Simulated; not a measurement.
# How long does r²SCAN take for C2H8BSeZn?

C2H8BSeZn has 13 atoms, and is taken here with a charge of +1 and with spin multiplicity 1. A run at the r²SCAN-D4/def2-SVP level (145 basis functions) needed 9.6 s, on 2 threads of an Intel Xeon at 2.5 GHz (Skylake/Cascade Lake). Every run below took under ten seconds.

Neighbour distances include: B–Se 1.80 Å, C–C 1.45 Å, B–C 1.57 Å, Zn–H 1.16 Å. No bond of normal length joins C2H6BSe and ZnH2, which come within 9.99 Å. Single points, computed with an electronic-structure code. Hardware for each run: 2 threads of an Intel Xeon at 2.5 GHz (Skylake/Cascade Lake).
- r²SCAN-D4 (def2-SVP, 145 functions; no search from other starts): 9.6 s; energy −4285.56231 hartree
- HF (STO-3G, 59 functions): 4.5 s; energy −4234.16082 hartree

No cost ratio is given, since the runs differ in settings.

The r²SCAN-D4/def2-SVP run was launched with `dft run input.yaml --threads 2 --pin off --max-ram 4350MiB --events-out events.jsonl --progress --plain --runs-dir runs`.

Times are wall-clock times, each measured once on a shared host, where other jobs can slow it. The times of the program are those of a development build of December 2026. Unless noted, its times include a search for a lower state from other starts. The results hold for the settings shown, and need not be converged.
